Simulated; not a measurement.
# How long does r²SCAN take for C5H5GeNS?

C5H5GeNS (SMILES C#Cc1n[c]([GeH3])cs1) has 13 atoms, and is taken here as neutral and with spin multiplicity 1. A run at the r²SCAN-D4/def2-SVP level (159 basis functions) finished in 3.9 s, on 2 threads of an Arm Neoverse V2. Every run below took under ten seconds.

Neighbour distances include: Ge–C 1.94 Å, C–S 1.72 to 1.76 Å, C–N 1.29 to 1.35 Å, C–C 1.20 to 1.40 Å. Single points, computed with an electronic-structure code. Hardware for each run: 2 threads of an Arm Neoverse V2.

| Method | Basis | Energy (hartree) | HOMO–LUMO gap (eV) | Wall time | Notes |
| --- | --- | --- | --- | --- | --- |
| r²SCAN-D4 | def2-SVP (159 functions) | −2722.65388 | 3.89 | 3.9 s | no search from other starts |
| HF | STO-3G (62 functions) | −2688.52408 | – | 0.46 s |  |

No cost ratio is given, since the runs differ in settings.

The r²SCAN-D4/def2-SVP run was launched with `dft run input.yaml --threads 2 --pin off --max-ram 5220MiB --events-out events.jsonl --progress --plain --runs-dir runs`.

Each time is the wall time of a single run on a shared host, where other jobs can slow it. The program was a development build of December 2026, and later builds may differ in speed. Unless noted, its times include a search for a lower state from other starts. Results belong to these settings; their convergence is not shown here.
